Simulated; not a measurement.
How long does r²SCAN take for C3H5F2N?

C3H5F2N (SMILES NCC(F)=CF) has 11 atoms, and is taken here as neutral and with spin multiplicity 1. A run at the r²SCAN-D4/def2-SVP level (109 basis functions) took 1.5 s, on 2 threads of an Intel Xeon at 2.7 GHz.

Neighbour distances include: C–F 1.34 Å, C–N 1.46 Å, C–C 1.32 to 1.50 Å, N–H 1.01 Å. Single points, run with an electronic-structure code. Hardware for each run: 2 threads of an Intel Xeon at 2.7 GHz.

Method     Basis                     Energy (hartree)  Wall time  Notes
r²SCAN-D4  def2-SVP (109 functions)  −371.24446        1.5 s      no search from other starts
HF         STO-3G (35 functions)     −364.87663        0.25 s

No ratio is drawn from the two times, since the runs differ in settings.

The r²SCAN-D4/def2-SVP run was launched with:
    dft run input.yaml --threads 2 --pin off --max-ram 4350MiB --events-out events.jsonl --progress --plain --runs-dir runs

Times are wall-clock times, each measured once on a shared host, where other jobs can slow it. The program was a development build of December 2026, and later builds may differ in speed. Unless noted, its times include a search for a lower state from other starts. Results belong to these settings; their convergence is not shown here.
